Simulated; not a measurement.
# C8H11F3N2O2: results and run times by method

C8H11F3N2O2 (SMILES CCn1cc[n+](C)c1.O=C([O-])C(F)(F)F) has 26 atoms, and is taken here as neutral and with spin multiplicity 3, which need not be its ground state. A run at the PBE0-D4/def2-SVP level (265 basis functions) finished in 28 s, on 4 threads of an Arm Neoverse V2.

Neighbour distances include: C–F 1.33 to 1.34 Å, C–O 1.23 to 1.25 Å, C–N 1.33 to 1.46 Å, C–C 1.36 to 1.55 Å. No bond of normal length joins C6H11N2 and C2F3O2, which come within 1.60 Å. Single points, run with an electronic-structure code. Settings: def2-SVP (265 functions); unrestricted; no search from other starts. Each one ran with 4 threads of an Arm Neoverse V2.

| Method | Energy (hartree) | Wall time | Notes |
| --- | --- | --- | --- |
| PBE-D4 | −869.22152 | 36 s | started from an earlier run |
| PBE0-D4 | −869.23057 | 28 s |  |

No cost ratio is given, since the runs differ in settings.

The PBE0-D4 run was launched with `dft run in.yaml --threads 4 --pin off --events-out ev --progress --plain --max-ram 6963MiB`.

Times are wall-clock times, each measured once on a shared host, where other jobs can slow it. The program was a development build of December 2026, and later builds may differ in speed. The results hold for the settings shown, and need not be converged.
